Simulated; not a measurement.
# What PBE and RPA@PBE cost for Cu8Te4

Cu8Te4 has 12 atoms, and is taken here as neutral and with spin multiplicity 1. A run at the RPA@PBE/def2-TZVP level (560 basis functions) took 16 s, on one NVIDIA H100 GPU and 2 threads of an AMD EPYC 7R13 (Zen 3), building on an earlier run. Every run below took under a minute.

Neighbour distances: Cu–Te 2.50 to 2.74 Å, Cu–Cu 2.35 to 3.27 Å. Single points, run with an electronic-structure code. Settings: def2-TZVP (560 functions); no search from other starts; core potential; started from an earlier run. Each run used one NVIDIA H100 GPU and 2 threads of an AMD EPYC 7R13 (Zen 3).
- PBE-D4 (density fitting; also forces): 7.5 s; energy −14195.11625 hartree, HOMO–LUMO gap 1.67 eV, dipole 2.23 D
- r²SCAN-D4 (density fitting): 9.5 s; energy −14197.36497 hartree, HOMO–LUMO gap 1.92 eV
- PBE0-D4 (density fitting): 9.0 s; energy −14195.10664 hartree, HOMO–LUMO gap 3.39 eV
- MP2 (88 frozen orbitals): 12 s; energy −14185.43958 hartree, correlation energy −5.51263 hartree
- RPA@PBE (88 frozen orbitals): 16 s; energy −14186.16729 hartree, correlation energy −6.75906 hartree

No ratio to PBE-D4 is drawn for the higher levels, since the runs differ in settings.

The RPA@PBE run was launched with `dft run in.yaml --threads 2 --pin off --events-out ev --progress --plain --max-ram 32768MiB --backend cuda --devices 0, --max-vram 18GiB`.

Each time is the wall time of a single run on a host shared with other jobs, which makes it rough. Other jobs may have used the GPU too. The times of the program are those of a development build of December 2026. Results belong to these settings; their convergence is not shown here.
